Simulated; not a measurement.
# C2H4BLi at 2 levels of theory: results, times and hardware

C2H4BLi (SMILES [Li][B+][CH]C) has 8 atoms, and is taken here with a charge of +1 and with spin multiplicity 2. A run at the r²SCAN-D4/def2-SVP level (71 basis functions) finished in 2.6 s, on 2 threads of an Arm Neoverse V1. Every run below took under ten seconds.

Neighbour distances: C–C 1.48 Å, B–C 1.41 Å, Li–B 2.15 Å, C–H 1.09 to 1.10 Å. Single points, computed with an electronic-structure code. Settings: unrestricted. Each one ran with 2 threads of an Arm Neoverse V1.

| Method | Basis | Energy (hartree) | Wall time | Notes |
| --- | --- | --- | --- | --- |
| r²SCAN-D4 | def2-SVP (71 functions) | −110.49330 | 2.6 s | no search from other starts |
| HF | STO-3G (24 functions) | −108.58795 | 0.12 s |  |

No cost ratio is given, since the runs differ in settings.

The r²SCAN-D4/def2-SVP run was launched with `dft run input.yaml --threads 2 --pin off --max-ram 4350MiB --events-out events.jsonl --progress --plain --runs-dir runs`.

Each time is the wall time of a single run on a shared host, where other jobs can slow it. The times of the program are those of a development build of December 2026. Unless noted, its times include a search for a lower state from other starts. Results belong to these settings; their convergence is not shown here.
